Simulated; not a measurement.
# CH8BGeN at 8 levels of theory: results, times and hardware

CH8BGeN has 12 atoms, and is taken here as neutral and with spin multiplicity 1. A run at the CCSD(T)/def2-TZVPP level (253 basis functions) finished in 2.9 min, on 4 threads of an Arm Neoverse V2. Every run below took under five minutes.

Neighbour distances include: B–Ge 2.13 Å, C–N 1.32 Å, B–C 1.51 Å, Ge–H 1.54 to 1.55 Å. Single points, computed with an electronic-structure code. Hardware for each run: 4 threads of an Arm Neoverse V2.

| Method | Basis | Energy (hartree) | Correlation energy (hartree) | HOMO–LUMO gap (eV) | Dipole (D) | Wall time | Notes |
| --- | --- | --- | --- | --- | --- | --- | --- |
| PBE-D4 | def2-TZVPP (253 functions) | −2199.06582 | – | 3.77 | 4.61 | 2.4 s | also forces |
| r²SCAN-D4 | def2-TZVPP (253 functions) | −2199.46433 | – | 4.13 | 4.69 | 4.5 s | also forces |
| B3LYP-D4 | def2-TZVPP (253 functions) | −2199.61973 | – | 5.21 | 4.74 | 4.6 s | also forces |
| PBE0-D4 | def2-TZVPP (253 functions) | −2199.13686 | – | 5.63 | – | 2.9 s |  |
| ωB97X-V | def2-TZVPP (253 functions) | −2199.31614 | – | 9.81 | – | 7.5 s |  |
| B2PLYP | def2-TZVPP (253 functions) | −2199.05867 | – | – | – | 5.5 s | 12 frozen orbitals |
| MP2 | def2-QZVPP (500 functions) | −2198.14611 | −1.06551 | – | – | 24 s | 12 frozen orbitals |
| CCSD(T) | def2-TZVPP (253 functions) | −2197.87497 | −0.84219 | – | – | 2.9 min | 12 frozen orbitals |

At the same numerical settings on the same kind of machine, r²SCAN-D4/def2-TZVPP took about 1.9 times as long as PBE-D4/def2-TZVPP, and B3LYP-D4/def2-TZVPP about 1.9 times. No ratio to PBE-D4/def2-TZVPP is drawn for the other higher levels, since the runs differ in settings.

The CCSD(T)/def2-TZVPP run was launched with `dft run in.yaml --threads 4 --pin off --events-out ev --progress --plain --max-ram 10444MiB`.

Times are wall-clock times, each measured once on a shared host, where other jobs can slow it. The program was a development build of December 2026, and later builds may differ in speed. Unless noted, its times include a search for a lower state from other starts. Results belong to these settings; their convergence is not shown here.
